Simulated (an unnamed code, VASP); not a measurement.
# How long does r²SCAN take for Zn2SnN?

The system is a crystal of composition Zn2SnN. A run at the r²SCAN level (4 atoms, 12×12×6 k mesh) took 50 s in the unnamed code, on 1 thread of an Arm Neoverse V1.

Starting cell: 4 atoms, space group P3m1, edges of 3.697, 3.697 and 5.887 Å, angles of 90°, 90° and 120°, 17.42 Å³ per atom. Relaxation of cell and atoms, run with VASP 6.6.1. Settings: plane waves to 600 eV with PAW (N, Sn_d, Zn); a 6×6×4 k mesh; no spin polarisation; PBE. Result: relaxed volume 18.69 Å³/atom, no gap.

Another cell: 4 atoms, space group P3m1, edges of 3.331, 3.331 and 7.612 Å, angles of 90°, 90° and 120°, 18.28 Å³ per atom. Single point with forces and stress, run with the unnamed code. Settings: plane waves to 500 eV with PAW; a 12×12×6 k mesh; no spin polarisation. r²SCAN took 50 s on 1 thread of an Arm Neoverse V1. Result: no gap, pressure −2.8 GPa, largest force 0.213 eV/Å.

The r²SCAN run was launched with `dft run input.yaml --threads 1 --pin off --max-ram 2560MiB --backend cpu --events-out ev --progress --plain --runs-dir out`.

Times are wall-clock times, each measured once on a shared host, where other jobs can slow it. The times of the unnamed code are those of a development build of December 2026. The results hold for the settings shown, and need not be converged.
